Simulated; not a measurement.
Mo2O6 at 3 levels of theory: results, times and hardware

Mo2O6 has 8 atoms, and is taken here with a charge of −1 and with spin multiplicity 2. A run at the PBE0-D4/def2-TZVPD level (320 basis functions) needed 41 s, on 4 threads of an Arm Neoverse V1. Every run below took under a minute.

Neighbour distances: Mo–Mo 2.87 Å, Mo–O 1.68 to 1.91 Å. Single points, computed with an electronic-structure code. Settings: def2-TZVPD (320 functions); unrestricted; no search from other starts; core potential. Each run used 4 threads of an Arm Neoverse V1.

Method     Energy (hartree)  Wall time  Notes
PBE-D4     −588.06891        17 s       started from an earlier run
r²SCAN-D4  −588.29930        26 s       started from an earlier run
PBE0-D4    −587.88853        41 s

No ratio to PBE-D4 is drawn for r²SCAN-D4 or PBE0-D4, because of different settings or a start from an earlier run.

The PBE0-D4 run was launched with:
    dft run in.yaml --threads 4 --pin off --events-out ev --progress --plain --max-ram 4787MiB

Times are wall-clock times, each measured once on a shared host, where other jobs can slow it. The times of the program are those of a development build of December 2026. Results belong to these settings; their convergence is not shown here.
